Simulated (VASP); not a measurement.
# The cost of calculations on Zr2CdO

The system is a crystal of composition Zr2CdO. A run at the TB-mBJ level (4 atoms, 6×6×9 k mesh) needed 27 min in VASP, with 1 MPI rank on an Intel Xeon Platinum 8488C (Sapphire Rapids).

Cell: 4 atoms, space group P4/mmm, edges of 4.913, 4.913 and 2.962 Å, angles of 90°, 17.87 Å³ per atom. Single points, computed with VASP 6.6.1. Settings: no spin polarisation.

| Method | Basis | k mesh | Gap (eV) | Pressure (GPa) | Wall time | Hardware | Notes |
| --- | --- | --- | --- | --- | --- | --- | --- |
| PBE | PAW (Cd, O, Zr_sv), 600 eV | 10×10×16 | none | 0.3 | 4.4 min | 1 MPI rank, Intel Xeon | also forces and stress |
| TB-mBJ | PAW (Cd, O_h, Zr_sv), 900 eV | 6×6×9 | none | – | 27 min | 1 MPI rank, Intel Xeon Platinum 8488C (Sapphire Rapids) | also bands on a path |

No ratio is drawn from the two times, since the runs differ in hardware and settings. The time of TB-mBJ includes a first step with PBE, which took 2.8 min.

Each step of the TB-mBJ run was launched with `mpirun -np 1 vasp_std > vasp.out`.

Each time is the wall time of a single run on a shared host, where other jobs can slow it. Results belong to these settings; their convergence is not shown here.
